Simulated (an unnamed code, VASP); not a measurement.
# How long does r²SCAN take for Ba2H3I?

The system is a crystal of composition Ba2H3I. A relaxation of cell and atoms at the r²SCAN+rVV10 level (6 atoms, 6×6×4 k mesh) took 59 min in VASP, with 1 MPI rank on an Intel Xeon (Emerald Rapids).

Starting cell: 6 atoms, space group Pmm2, edges of 3.591, 3.861 and 9.374 Å, angles of 90°, 21.66 Å³ per atom. Relaxation of cell and atoms, computed with VASP 6.6.1. Settings: plane waves to 550 eV with PAW (Ba_sv, H, I); a 6×6×4 k mesh; no spin polarisation. r²SCAN+rVV10 took 59 min with 1 MPI rank on an Intel Xeon (Emerald Rapids). Result: relaxed volume 23.32 Å³/atom, gap 0.88 eV.

The time of r²SCAN+rVV10 includes a first relaxation with PBE, which took 10 min.

Starting cell: 6 atoms, space group P1, edges of 3.630, 3.856 and 9.345 Å, angles of 88.6°, 89.1° and 90.4°, 21.79 Å³ per atom. Relaxation of cell and atoms, run with the unnamed code. Further output: fields on a grid. Settings: plane waves to 420 eV with PAW; a 6×4×2 k mesh; no spin polarisation; PBEsol. Result: relaxed volume 23.59 Å³/atom, gap 2.55 eV.

Each step of the r²SCAN+rVV10 run was launched with `mpirun -np 1 vasp_std > vasp.out`.

Times are wall-clock times, each measured once on a shared host, where other jobs can slow it. The unnamed code was a development build of December 2026. Gaps are read on the k mesh, which can miss the band edges. Results belong to these settings; their convergence is not shown here.
